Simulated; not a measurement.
How long does r²SCAN take for W4Se4S4?

The system is a slab of composition W4Se4S4. A run at the r²SCAN+rVV10 level (12 atoms, 6×6×1 k mesh) took 12 s, on one NVIDIA H100 GPU and 2 threads of an AMD EPYC 7R13 (Zen 3).

Cell: 12 atoms, edges of 6.537, 6.537 and 24.580 Å, angles of 90°, 90° and 120°. Single points with forces, computed with an electronic-structure code. Settings: a 6×6×1 k mesh; no spin polarisation. Hardware for each run: one NVIDIA H100 GPU and 2 threads of an AMD EPYC 7R13 (Zen 3).

Method        Basis                         Gap (eV)  Largest force (eV/Å)  Wall time
PBEsol        PAW (an earlier set), 420 eV  1.52      0.126                 12 s
r²SCAN+rVV10  PAW (an earlier set), 500 eV  1.63      0.077                 12 s

No ratio is drawn from the two times, since the runs differ in settings.

Each time is the wall time of a single run on a shared host, where other jobs can slow it. Other jobs may have used the GPU too. The program was a development build of December 2026, and later builds may differ in speed. Gaps lie between the cell's highest filled and lowest empty level on the k mesh. Results belong to these settings; their convergence is not shown here.
